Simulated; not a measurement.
How long does MP2 take for CH2FNO?

CH2FNO (SMILES NC(=O)F) has 6 atoms, and is taken here as neutral and with spin multiplicity 1. A geometry optimisation at the MP2/def2-TZVPP level (152 basis functions) needed 74 s, on 2 threads of an Intel Xeon Platinum 8259CL (Cascade Lake). Every run below took under five minutes.

Neighbour distances at the start: C–F 1.37 Å, C–O 1.20 Å, C–N 1.36 Å, N–H 1.02 Å. Geometry optimisations, computed with an electronic-structure code.

Method     Basis                       Energy (hartree)  Dipole (D)  Wall time  Hardware                                              Notes
PBE-D4     def2-SVP (66 functions)     −268.67855        3.95        4.9 s      2 threads, Intel Xeon Platinum 8259CL (Cascade Lake)
r²SCAN-D4  def2-TZVPP (152 functions)  −269.14904        4.05        15 s       4 threads, Arm Neoverse V1
HF         6-31G* (64 functions)       −267.80788        4.11        9.4 s      2 threads, Intel Xeon Platinum 8259CL (Cascade Lake)
B3LYP-D4   def2-TZVPP (152 functions)  −269.28050        4.05        12 s       4 threads, Arm Neoverse V1
PBE0-D4    def2-TZVPP (152 functions)  −268.99635        4.04        23 s       2 threads, Intel Xeon Platinum 8259CL (Cascade Lake)
B2PLYP     def2-TZVPP (152 functions)  −269.10123        –           35 s       4 threads, Arm Neoverse V1                            4 frozen orbitals

No ratio to PBE-D4/def2-SVP is drawn for the higher levels, since the runs differ in hardware or settings.

Neighbour distances at the start: C–F 1.35 Å, C–O 1.19 Å, C–N 1.34 Å, N–H 1.00 Å. Geometry optimisation, computed with an electronic-structure code. Settings: def2-TZVPP (152 functions). MP2 (4 frozen orbitals) took 74 s on 2 threads of an Intel Xeon Platinum 8259CL (Cascade Lake). Result: energy −268.76944 hartree, correlation energy −0.83970 hartree.

The MP2/def2-TZVPP run was launched with:
    dft run input.yaml --threads 2 --pin off --max-ram 5120MiB --backend cpu --events-out ev --progress --plain --runs-dir out

Each time is the wall time of a single run on a host shared with other jobs, which makes it rough. The program was a development build of December 2026, and later builds may differ in speed. Unless noted, its times include a search for a lower state from other starts. The results hold for the settings shown, and need not be converged.
